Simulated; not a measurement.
BSnHOCl: results and run times by method

BSnHOCl has 5 atoms, and is taken here as neutral and with spin multiplicity 2. A run at the r²SCAN-D4/def2-SVP level (77 basis functions) needed 6.6 s, on 1 thread of an AMD EPYC (Zen 3). Every run below took under ten seconds.

Neighbour distances include: Sn–Cl 2.37 Å, Sn–O 2.53 Å, B–Sn 2.78 Å, B–O 1.22 Å. Single points, computed with an electronic-structure code. Settings: unrestricted. Each run used 1 thread of an AMD EPYC (Zen 3).

Method     Basis                    Energy (hartree)  Wall time  Notes
r²SCAN-D4  def2-SVP (77 functions)  −775.02234        6.6 s      no search from other starts; core potential
HF         STO-3G (47 functions)    −6516.72654       5.1 s

No ratio is drawn from the two times, since the runs differ in settings.

The r²SCAN-D4/def2-SVP run was launched with:
    dft run input.yaml --threads 1 --pin off --max-ram 2610MiB --events-out events.jsonl --progress --plain --runs-dir runs

Times are wall-clock times, each measured once on a shared host, where other jobs can slow it. The times of the program are those of a development build of December 2026. Unless noted, its times include a search for a lower state from other starts. The results hold for the settings shown, and need not be converged.
